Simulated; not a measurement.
InGaH3O2 at 2 levels of theory: results, times and hardware

InGaH3O2 (SMILES O.[Ga][O][In].[H]) has 7 atoms, and is taken here as neutral and with spin multiplicity 2. A run at the r²SCAN-D4/def2-SVP level (101 basis functions) finished in 5.4 s, on 2 threads of an Arm Neoverse V2. Every run below took under a minute.

Neighbour distances: In–O 2.09 Å, Ga–O 1.75 Å, O–H 0.96 to 0.97 Å. No bond of normal length joins InGaO, H2O and H, which come within 2.21 Å. Single points, computed with an electronic-structure code. Settings: unrestricted. Each run used 2 threads of an Arm Neoverse V2.

Method     Basis                     Energy (hartree)  Wall time  Notes
r²SCAN-D4  def2-SVP (101 functions)  −2266.85965       5.4 s      no search from other starts; core potential
HF         STO-3G (58 functions)     −7733.17566       42 s

No ratio is drawn from the two times, since the runs differ in settings. ⟨S²⟩ of the unrestricted determinant reaches 1.87, against 0.75 for a pure spin state.

The r²SCAN-D4/def2-SVP run was launched with:
    dft run input.yaml --threads 2 --pin off --max-ram 4350MiB --events-out events.jsonl --progress --plain --runs-dir runs

Times are wall-clock times, each measured once on a shared host, where other jobs can slow it. The program was a development build of December 2026, and later builds may differ in speed. Unless noted, its times include a search for a lower state from other starts. The results hold for the settings shown, and need not be converged.
